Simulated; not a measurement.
# How long does PBE0 take for SnPH5S?

SnPH5S (SMILES [PH3+][SnH-][SH]) has 8 atoms, and is taken here as neutral and with spin multiplicity 3, which need not be its ground state. A run at the PBE0/def2-TZVPD level (190 basis functions) took 15 s, on 2 threads of an Arm Neoverse V1. Every run below took under a minute.

Neighbour distances include: Sn–S 2.52 Å, Sn–P 2.80 Å, Sn–H 1.78 Å, S–H 1.35 Å. Single point, computed with an electronic-structure code. Settings: def2-TZVPD (190 functions); unrestricted; core potential. PBE0 took 15 s on 2 threads of an Arm Neoverse V1. Result: energy −956.50736 hartree.

Another geometry was used too. Neighbour distances include: Sn–S 2.46 Å, Sn–P 2.74 Å, Sn–H 1.86 Å, S–H 1.32 Å. Single point, computed with an electronic-structure code. Settings: def2-SVP (87 functions); unrestricted; no search from other starts; core potential. r²SCAN-D4 took 3.3 s on 2 threads of an Arm Neoverse V1. Result: energy −956.51845 hartree.

The PBE0/def2-TZVPD run was launched with `dft run input.yaml --threads 2 --pin off --max-ram 4350MiB --events-out events.jsonl --progress --plain --runs-dir runs`.

Times are wall-clock times, each measured once on a shared host, where other jobs can slow it. The times of the program are those of a development build of December 2026. Unless noted, its times include a search for a lower state from other starts. Results belong to these settings; their convergence is not shown here.
